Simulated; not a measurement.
# How long does CCSD(T) take for AlGeNH7?

AlGeNH7 (SMILES [NH3+][AlH][GeH3]) has 10 atoms, and is taken here with a charge of +1 and with spin multiplicity 1. A run at the CCSD(T)/def2-TZVP level (158 basis functions) took 32 s, on 2 threads of an Arm Neoverse V1.

Neighbour distances include: Al–Ge 2.47 Å, Al–N 2.04 Å, Ge–H 1.53 to 1.54 Å, Al–H 1.57 Å. Single points, run with an electronic-structure code. Each one ran with 2 threads of an Arm Neoverse V1.

| Method | Basis | Energy (hartree) | Correlation energy (hartree) | HOMO–LUMO gap (eV) | Wall time | Notes |
| --- | --- | --- | --- | --- | --- | --- |
| PBE0 | def2-TZVPD (197 functions) | −2377.75773 | – | 5.75 | 6.3 s | also forces |
| CCSD(T) | def2-TZVP (158 functions) | −2376.23890 | −0.59532 | – | 32 s | 15 frozen orbitals |

No ratio is drawn from the two times, since the runs differ in settings.

Another geometry was used too. Neighbour distances include: Al–Ge 2.40 Å, Al–N 2.05 Å, Ge–H 1.49 to 1.51 Å, Al–H 1.53 Å. Single point, computed with an electronic-structure code. Settings: def2-SVP (99 functions); no search from other starts. r²SCAN-D4 took 1.8 s on 2 threads of an Arm Neoverse V1. Result: energy −2377.71642 hartree.

The CCSD(T)/def2-TZVP run was launched with `dft run input.yaml --threads 2 --pin off --max-ram 4350MiB --events-out events.jsonl --progress --plain --runs-dir runs`.

Each time is the wall time of a single run on a shared host, where other jobs can slow it. The times of the program are those of a development build of December 2026. Unless noted, its times include a search for a lower state from other starts. Results belong to these settings; their convergence is not shown here.
